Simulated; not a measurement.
# The cost of calculations on AlSeCl2F

AlSeCl2F (SMILES [F][Al]([Cl])[Se]Cl) has 5 atoms, and is taken here as neutral and with spin multiplicity 1. A run at the CCSD(T)/def2-SVP level (100 basis functions) needed 13 s, on 1 thread of an Intel Xeon at 2.7 GHz. Every run below took under a minute.

Neighbour distances: Se–Cl 2.20 Å, Al–Se 2.31 Å, Al–Cl 2.07 Å, Al–F 1.66 Å. Single points, computed with an electronic-structure code. Each one ran with 1 thread of an Intel Xeon at 2.7 GHz.
- PBE0 (def2-TZVPD, 232 functions; also forces): 20 s; energy −3663.71109 hartree, HOMO–LUMO gap 4.66 eV, dipole 0.59 D
- MP2 (def2-TZVPP, 205 functions; 25 frozen orbitals): 11 s; energy −3661.43675 hartree, correlation energy −0.95693 hartree
- CCSD(T) (def2-SVP, 100 functions; 25 frozen orbitals): 13 s; energy −3660.42315 hartree, correlation energy −0.77635 hartree

No ratio to PBE0/def2-TZVPD is drawn for MP2/def2-TZVPP or CCSD(T)/def2-SVP, since the runs differ in settings.

Another geometry was used too. Neighbour distances: Se–Cl 2.15 Å, Al–Se 2.32 Å, Al–Cl 2.01 Å, Al–F 1.65 Å. Single point, computed with an electronic-structure code. Settings: def2-SVP (100 functions); no search from other starts. r²SCAN-D4 took 2.6 s on 1 thread of an Intel Xeon at 2.7 GHz. Result: energy −3663.54673 hartree, HOMO–LUMO gap 3.16 eV.

The CCSD(T)/def2-SVP run was launched with `dft run input.yaml --threads 1 --pin off --max-ram 2610MiB --events-out events.jsonl --progress --plain --runs-dir runs`.

Each time is the wall time of a single run on a host shared with other jobs, which makes it rough. The program was a development build of December 2026, and later builds may differ in speed. Unless noted, its times include a search for a lower state from other starts. Results belong to these settings; their convergence is not shown here.
